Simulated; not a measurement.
# How long does CCSD(T) take for AlBH3OF?

AlBH3OF (SMILES FB[O][AlH2]) has 7 atoms, and is taken here as neutral and with spin multiplicity 1. A run at the CCSD(T)/def2-TZVPP level (177 basis functions) finished in 73 s, on 2 threads of an AMD EPYC 7571. Every run below took under five minutes.

Neighbour distances include: Al–O 1.69 Å, B–F 1.33 Å, B–O 1.33 Å, Al–H 1.58 Å. Single points, run with an electronic-structure code. Settings: def2-TZVPP (177 functions). Hardware for each run: 2 threads of an AMD EPYC 7571.
- PBE-D4: 3.5 s; energy −444.03218 hartree
- r²SCAN-D4: 7.5 s; energy −444.27019 hartree
- B3LYP-D4: 5.5 s; energy −444.43423 hartree
- PBE0-D4: 4.8 s; energy −444.06365 hartree, HOMO–LUMO gap 7.38 eV
- ωB97M-V: 14 s; energy −444.31686 hartree
- CCSD(T) (8 frozen orbitals): 73 s; energy −443.61272 hartree, correlation energy −0.70025 hartree

With matching settings and hardware, r²SCAN-D4 took about 2.1 times as long as PBE-D4, ωB97M-V about 3.9 times and CCSD(T) about 21 times.

The CCSD(T) run was launched with `dft run in.yaml --threads 2 --pin off --events-out ev --progress --plain --max-ram 4352MiB`.

Each time is the wall time of a single run on a host shared with other jobs, which makes it rough. The times of the program are those of a development build of December 2026. Unless noted, its times include a search for a lower state from other starts. The results hold for the settings shown, and need not be converged.
